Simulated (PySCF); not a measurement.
# The cost of calculations on C3H7BF2Ge

C3H7BF2Ge (SMILES F[B](F)[GeH]1[CH2]C[CH2]1) has 14 atoms, and is taken here as neutral and with spin multiplicity 1. An NMR calculation at the PBE0/pcSseg-1 level (178 basis functions) finished in 41 s in PySCF, on 1 thread of an Arm Neoverse N1.

Neighbour distances include: Ge–C 1.99 Å, B–Ge 2.07 Å, B–F 1.32 Å, C–C 1.55 Å. TDDFT calculation with polarisability, computed with PySCF 2.14.0 (with in-house routines). Settings: def2-SVPD (220 functions); density fitting; continuum solvent, cyclohexane. CAM-B3LYP (6 singlets) took 80 s on 1 thread of an Arm Neoverse N1. Result: lowest singlet excitation 5.67 eV, HOMO–LUMO gap 8.94 eV.

The geometry is the same as above. NMR calculation, run with PySCF 2.14.0 (with in-house routines). Settings: pcSseg-1 (178 functions); density fitting; continuum solvent, methanol. PBE0 took 41 s on 1 thread of an Arm Neoverse N1. Result: mean C shielding 165.2 ppm, mean H shielding 29.00 ppm, HOMO–LUMO gap 6.64 eV.

Each time is the wall time of a single run on a shared host, where other jobs can slow it. The results hold for the settings shown, and need not be converged.
